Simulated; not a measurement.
# The cost of calculations on SiNH2OCl

SiNH2OCl has 6 atoms, and is taken here as neutral and with spin multiplicity 1. A run at the CCSD(T)/def2-SVP level (74 basis functions) took 1.9 s, on 1 thread of an Intel Xeon 6975P-C (Granite Rapids). Every run below took under ten seconds.

Neighbour distances include: Si–Cl 2.23 Å, N–Cl 2.01 Å, Si–O 1.64 Å, Si–N 1.69 Å. Single points, computed with an electronic-structure code. Settings: def2-SVP (74 functions). Hardware for each run: 1 thread of an Intel Xeon 6975P-C (Granite Rapids).

| Method | Energy (hartree) | Correlation energy (hartree) | Wall time | Notes |
| --- | --- | --- | --- | --- |
| BLYP | −880.44955 | – | 0.74 s |  |
| PBE | −880.00310 | – | 0.66 s |  |
| r²SCAN | −880.35730 | – | 1.5 s |  |
| HF | −878.50510 | – | 0.38 s |  |
| B3LYP | −880.50731 | – | 1.0 s |  |
| CAM-B3LYP | −880.44069 | – | 1.2 s |  |
| ωB97M-V | −880.39882 | – | 4.2 s |  |
| B2PLYP | −880.08364 | – | 1.8 s | 12 frozen orbitals |
| MP2 | −879.06755 | −0.56245 | 0.52 s | 12 frozen orbitals |
| RPA@PBE | −879.36603 | −0.91245 | 1.2 s | 12 frozen orbitals |
| CCSD(T) | −879.12271 | −0.61761 | 1.9 s | 12 frozen orbitals |

On like hardware and at like settings, ωB97M-V took about 2.8 times as long as r²SCAN, B2PLYP about 1.1 times and RPA@PBE about 0.81 times. A ratio under one can come from fewer iterations or a quieter host. No ratio to r²SCAN is drawn for MP2 or CCSD(T), because of different settings or a very short run. MP2 gives 91 % of the correlation energy of CCSD(T).

The CCSD(T) run was launched with `dft run input.yaml --threads 1 --pin off --max-ram 3480MiB --events-out events.jsonl --progress --plain --runs-dir runs`.

Each time is the wall time of a single run on a host shared with other jobs, which makes it rough. The times of the program are those of a development build of December 2026. Unless noted, its times include a search for a lower state from other starts. The results hold for the settings shown, and need not be converged.
